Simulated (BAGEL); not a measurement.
# C4H2O2: results and run times by method

C4H2O2 (SMILES O=c1ccc1=O) has 8 atoms, and is taken here as neutral and with spin multiplicity 1. A run at the B3LYP/cc-pVDZ level (94 basis functions) finished in 7.5 s in BAGEL, on 1 thread of an Arm Neoverse V2. Every run below took under ten seconds.

Neighbour distances: C–O 1.19 Å, C–C 1.35 to 1.55 Å, C–H 1.07 Å. Single points, run with BAGEL 1.2.2. Settings: cc-pVDZ (94 functions); density fitting with qzvpp-jkfit. Each one ran with 1 thread of an Arm Neoverse V2.

| Method | Energy (hartree) | HOMO–LUMO gap (eV) | Dipole (D) | Wall time |
| --- | --- | --- | --- | --- |
| HF | −302.32131 | 12.79 | 4.90 | 1.4 s |
| B3LYP | −304.02286 | 4.43 | 4.15 | 7.5 s |
| PBE0 | −303.69065 | 4.89 | 4.22 | 6.9 s |

No ratio to HF is drawn for B3LYP or PBE0, because of a very short run.

The B3LYP run was launched with `BAGEL_NUM_THREADS=1 BAGEL input.json > input.out`.

Each time is the wall time of a single run on a host shared with other jobs, which makes it rough. Results belong to these settings; their convergence is not shown here.
